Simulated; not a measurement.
# Al15AsO24 at 3 levels of theory: results, times and hardware

The system is a supercell of composition Al15AsO24 with a charge of +1 per cell. A run at the HSE06 level (40 atoms, 1×1×1 shifted k mesh) finished in 57 s, on 8 threads of an Arm Neoverse V2, building on an earlier run. Every run below took under a minute.

Cell: 40 atoms, edges of 5.181, 10.361 and 10.361 Å, angles of 55.3°, 8.76 Å³ per atom. Single points with forces, run with an electronic-structure code. Settings: a 1×1×1 shifted k mesh; spin-polarised; total moment held. Each run used 8 threads of an Arm Neoverse V2.
- PBE (plane waves to 550 eV with PAW (an earlier set)): 6.0 s; gap 0.42 eV, largest force 0.005 eV/Å, net moment 1.00 μB
- r²SCAN (plane waves to 500 eV with PAW (an earlier set)): 9.6 s; gap 0.80 eV, largest force 0.164 eV/Å, net moment 1.00 μB
- HSE06 (plane waves to 420 eV with PAW (an earlier set); started from an earlier run; also populations, field gradients and analysis of states): 57 s; gap 1.66 eV, largest force 0.354 eV/Å, net moment 1.00 μB

No ratio to PBE is drawn for r²SCAN or HSE06, since the runs differ in settings. At one k point in this cell, the results of HSE06 may be off.

The HSE06 run was launched with `dft run input.yaml --threads 8 --pin off --max-ram 19783MiB --backend cpu --events-out ev --progress --plain --runs-dir out`.

Times are wall-clock times, each measured once on a shared host, where other jobs can slow it. The program was a development build of December 2026, and later builds may differ in speed. With spin, its times can include a search for a lower state. Gaps lie between the cell's highest filled and lowest empty level on the k mesh. The 1×1×1 mesh is coarse, and a denser one would cost more. The results hold for the settings shown, and need not be converged.
